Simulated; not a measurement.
Timings for Si2NH5F: PBE, ωB97M-V and more

Si2NH5F has 9 atoms, and is taken here with a charge of +1 and with spin multiplicity 1. A geometry optimisation at the ωB97M-V/def2-SVP level (89 basis functions) finished in 3.3 min, on 1 thread of an Arm Neoverse V1. Every run below took under five minutes.

Neighbour distances at the start include: Si–Si 2.40 Å, Si–F 1.62 Å, Si–N 1.68 Å, Si–H 1.49 to 1.50 Å. Geometry optimisations, computed with an electronic-structure code. Settings: def2-SVP (89 functions).

Method   Energy (hartree)  Wall time  Hardware
PBE-D4   −735.60933        46 s       1 thread, Arm Neoverse V1
HF       −734.17350        23 s       1 thread, Arm Neoverse N1
ωB97M-V  −735.97145        3.3 min    1 thread, Arm Neoverse V1

No ratio to PBE-D4 is drawn for ωB97M-V, because of possibly different numbers of steps.

The ωB97M-V run was launched with:
    dft run input.yaml --threads 1 --pin off --max-ram 2560MiB --backend cpu --events-out ev --progress --plain --runs-dir out

Each time is the wall time of a single run on a host shared with other jobs, which makes it rough. The times of the program are those of a development build of December 2026. Unless noted, its times include a search for a lower state from other starts. The results hold for the settings shown, and need not be converged.
